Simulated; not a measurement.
# The cost of calculations on H3O

H3O has 4 atoms, and is taken here with a charge of −1 and with spin multiplicity 1. A run at the CCSDT(Q)/aug-cc-pVTZ level (115 basis functions) needed 11 s, on one NVIDIA H100 GPU and 2 threads of an AMD EPYC 7R13 (Zen 3).

Neighbour distances: O–H 0.99 to 1.05 Å. Single points, run with an electronic-structure code.

| Method | Basis | Energy (hartree) | Correlation energy (hartree) | Wall time | Hardware | Notes |
| --- | --- | --- | --- | --- | --- | --- |
| PBE | aug-cc-pVTZ (115 functions) | −76.87840 | – | 1.9 s | 1 × NVIDIA H100 + 2 threads, AMD EPYC 7R13 (Zen 3) | unrestricted |
| r²SCAN | aug-cc-pVTZ (115 functions) | −76.91189 | – | 4.0 s | 1 × NVIDIA H100 + 2 threads, AMD EPYC 7R13 (Zen 3) | unrestricted |
| HF | aug-cc-pVTZ (115 functions) | −76.50158 | – | 2.9 s | 1 thread, AMD EPYC 7R13 (Zen 3) | unrestricted |
| B3LYP | aug-cc-pVTZ (115 functions) | −76.96496 | – | 2.5 s | 1 × NVIDIA H100 + 2 threads, AMD EPYC 7R13 (Zen 3) | unrestricted |
| PBE0 | aug-cc-pVTZ (115 functions) | −76.87020 | – | 1.8 s | 1 × NVIDIA H100 + 2 threads, AMD EPYC 7R13 (Zen 3) | unrestricted |
| ωB97M-V | aug-cc-pVTZ (115 functions) | −76.91437 | – | 2.8 s | 1 × NVIDIA H100 + 2 threads, AMD EPYC 7R13 (Zen 3) | unrestricted |
| B2PLYP | aug-cc-pVTZ (115 functions) | −76.90128 | – | 1.8 s | 1 × NVIDIA H100 + 2 threads, AMD EPYC 7R13 (Zen 3) | 1 frozen orbital; unrestricted |
| MP2 | aug-cc-pVDZ (50 functions) | −76.73453 | −0.26128 | 0.30 s | 1 thread, Arm Neoverse V1 | no frozen orbitals; no search from other starts; also forces |
| RPA@PBE | aug-cc-pVTZ (115 functions) | −76.97842 | −0.49589 | 3.2 s | 1 × NVIDIA H100 + 2 threads, AMD EPYC 7R13 (Zen 3) | 1 frozen orbital; unrestricted |
| CCSD(T) | aug-cc-pVTZ (115 functions) | −76.82689 | −0.32531 | 15 s | 1 × NVIDIA H100 + 2 threads, AMD EPYC 7R13 (Zen 3) | 1 frozen orbital; unrestricted |
| CCSDT(Q) | aug-cc-pVTZ (115 functions) | −76.82838 | −0.33109 | 11 s | 1 × NVIDIA H100 + 2 threads, AMD EPYC 7R13 (Zen 3) | 1 frozen orbital |

No ratio to PBE/aug-cc-pVTZ is drawn for the higher levels, because of different hardware or settings or searches for a lower state. The highest filled level lies above zero in at least one run, where the extra charge is then held only by the finite basis. ⟨S²⟩ of the unrestricted determinant reaches 0.57, against 0.00 for a pure spin state. The T1 diagnostic reaches 0.100, so coupled cluster is less dependable here than usual. A busy host probably lengthened the run of B3LYP/aug-cc-pVTZ.

The CCSDT(Q)/aug-cc-pVTZ run was launched with `dft run in.yaml --threads 2 --pin off --events-out ev --progress --plain --max-ram 16896MiB --backend cuda --devices 0, --max-vram 18GiB`.

Times are wall-clock times, each measured once on a host shared with other jobs, which makes it rough. Other jobs may have used the GPU too. The program was a development build of December 2026, and later builds may differ in speed. Unless noted, its times include a search for a lower state from other starts. The results hold for the settings shown, and need not be converged.
